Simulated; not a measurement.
# What r²SCAN and B3LYP cost for C8H18GeO2

C8H18GeO2 (SMILES CC(C)(C)[O][Ge][O]C(C)(C)C) has 29 atoms, and is taken here as neutral and with spin multiplicity 3, which need not be its ground state. A run at the B3LYP-D3(BJ)/aug-pcseg-2 level (933 basis functions) took 9.5 s, on one NVIDIA H100 GPU and 11 threads of an AMD EPYC 7R13 (Zen 3). Every run below took under ten seconds.

Neighbour distances: Ge–O 1.71 Å, C–O 1.36 Å, C–C 1.46 Å, C–H 1.05 Å. The geometry need not be a minimum. Single point with forces, run with an electronic-structure code. Settings: aug-pcseg-2 (933 functions); unrestricted. B3LYP-D3(BJ) took 9.5 s on one NVIDIA H100 GPU and 11 threads of an AMD EPYC 7R13 (Zen 3). Result: energy −2543.36547 hartree, dipole 0.66 D.

Another geometry was used too. Neighbour distances: Ge–O 1.78 Å, C–O 1.42 Å, C–C 1.52 Å, C–H 1.09 Å. Single point, computed with an electronic-structure code. Settings: STO-3G (86 functions); unrestricted. r²SCAN took 8.5 s on 11 threads of an AMD EPYC 7R13 (Zen 3). Result: energy −2513.14305 hartree.

The B3LYP-D3(BJ)/aug-pcseg-2 run was launched with `dft run in.yaml --threads 11 --pin off --events-out ev --progress --plain --max-ram 174080MiB --backend cuda --devices 0, --max-vram 75GiB`.

Each time is the wall time of a single run on a host shared with other jobs, which makes it rough. The times of the program are those of a development build of December 2026. Unless noted, its times include a search for a lower state from other starts. The results hold for the settings shown, and need not be converged.
